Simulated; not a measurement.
CH4CuFNSi at 2 levels of theory: results, times and hardware

CH4CuFNSi has 9 atoms, and is taken here with a charge of +1 and with spin multiplicity 1. A run at the CCSD(T)/def2-SVP level (111 basis functions) finished in 23 s, on 2 threads of an Arm Neoverse V1. Every run below took under a minute.

Neighbour distances include: Cu–Si 2.37 Å, Cu–C 1.84 Å, Si–F 1.59 Å, Si–N 1.67 Å. Single points, run with an electronic-structure code. Each one ran with 2 threads of an Arm Neoverse V1.

Method   Basis                       Energy (hartree)  Correlation energy (hartree)  Wall time  Notes
MP2      def2-TZVPP (255 functions)  −2123.49969       −1.61107                      8.7 s      13 frozen orbitals
CCSD(T)  def2-SVP (111 functions)    −2122.29854       −0.99196                      23 s       13 frozen orbitals

No ratio is drawn from the two times, since the runs differ in settings.

The CCSD(T)/def2-SVP run was launched with:
    dft run input.yaml --threads 2 --pin off --max-ram 4350MiB --events-out events.jsonl --progress --plain --runs-dir runs

Each time is the wall time of a single run on a host shared with other jobs, which makes it rough. The program was a development build of December 2026, and later builds may differ in speed. Unless noted, its times include a search for a lower state from other starts. The results hold for the settings shown, and need not be converged.
